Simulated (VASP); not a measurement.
A run of VASP 6.6.1 is set up as follows.

Contents of INCAR:

```
ALGO = Fast
EDIFF = 1E-8
ENCUT = 600
GGA = PS
IBRION = 6
ISIF = 3
ISMEAR = -1
LASPH = T
LCHARG = T
LREAL = F
LWAVE = F
NBANDS = 14
NELM = 80
NFREE = 2
NSW = 1
POTIM = 0.015
PREC = Accurate
SIGMA = 0.05
```

KPOINTS

```
k-points
0
Gamma
  9 9 9
```

Contents of POSCAR:

```
Rh
1.0
    0.0000000000      1.8978500000      1.8978500000
    1.8978500000      0.0000000000      1.8978500000
    1.8978500000      1.8978500000      0.0000000000
Rh
1
Direct
    0.0000000000      0.0000000000      0.0000000000
```

Potentials or basis: VASP PAW PBE potentials, release 64 (Rh_pv).

Command:

```bash
$ cat potpaw_PBE.64/Rh_pv/POTCAR > POTCAR
$ mpirun -np 1 vasp_std > vasp.out
```

What does it give for the elastic constants C11, C12, C44?

468, 183, 216 GPa.

Estimate the Voigt bulk modulus.

278 GPa.

Elastic tensor in Voigt notation (GPa, in the Cartesian axes of the cell as first typed):
```
468 183 183   0   0   0
183 468 183   0   0   0
183 183 468   0   0   0
  0   0   0 216   0   0
  0   0   0   0 216   0
  0   0   0   0   0 216
```

Note on the elastic constants: the cell is under a tension of 3.7 GPa (a pressure of −3.7 GPa), the mean of the first three numbers on OUTCAR's first "in kB" line. By convention, VASP's IBRION = 6 tables give the curvature of the energy in logarithmic strain, while the moduli and stability follow from the slopes of stress against strain. In a stressed cell the two differ by the pressure in the nine constants of the upper-left block (C11, C12, …, C33). So 3.7 GPa was taken from those nine, and the others, such as C44, are unchanged. That makes C11 468 GPa in place of 472, and the Voigt bulk modulus 278 GPa in place of 282.

Caveat: the cell is under stress, which shifts elastic constants; the PAW data sets were made with another functional, which shifts forces and pressure a little.

Timing: the PBEsol elastic-constant run behind this took 2.8 min of wall time on one MPI rank of Intel Xeon 6975P-C (Granite Rapids). The host was shared, so the time is rough.
